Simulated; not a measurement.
# Ga2N2H6Cl2 at 2 levels of theory: results, times and hardware

Ga2N2H6Cl2 has 12 atoms, and is taken here as neutral and with spin multiplicity 1. A run at the r²SCAN-D4/def2-SVP level (158 basis functions) needed 6.0 s, on 2 threads of an Arm Neoverse V1.

Neighbour distances: Ga–Cl 2.08 to 2.59 Å, Ga–N 1.99 Å, Ga–H 1.56 Å, N–H 1.02 Å. No bond of normal length joins Ga2NH3Cl2 and NH3, which come within 2.38 Å. Single points, run with an electronic-structure code. Each one ran with 2 threads of an Arm Neoverse V1.
- r²SCAN-D4 (def2-SVP, 158 functions; no search from other starts): 6.0 s; energy −4882.41620 hartree, HOMO–LUMO gap 4.72 eV
- HF (STO-3G, 70 functions): 3.9 s; energy −4822.04802 hartree

No cost ratio is given, since the runs differ in settings.

The r²SCAN-D4/def2-SVP run was launched with `dft run input.yaml --threads 2 --pin off --max-ram 6090MiB --events-out events.jsonl --progress --plain --runs-dir runs`.

Times are wall-clock times, each measured once on a host shared with other jobs, which makes it rough. The times of the program are those of a development build of December 2026. Unless noted, its times include a search for a lower state from other starts. Results belong to these settings; their convergence is not shown here.
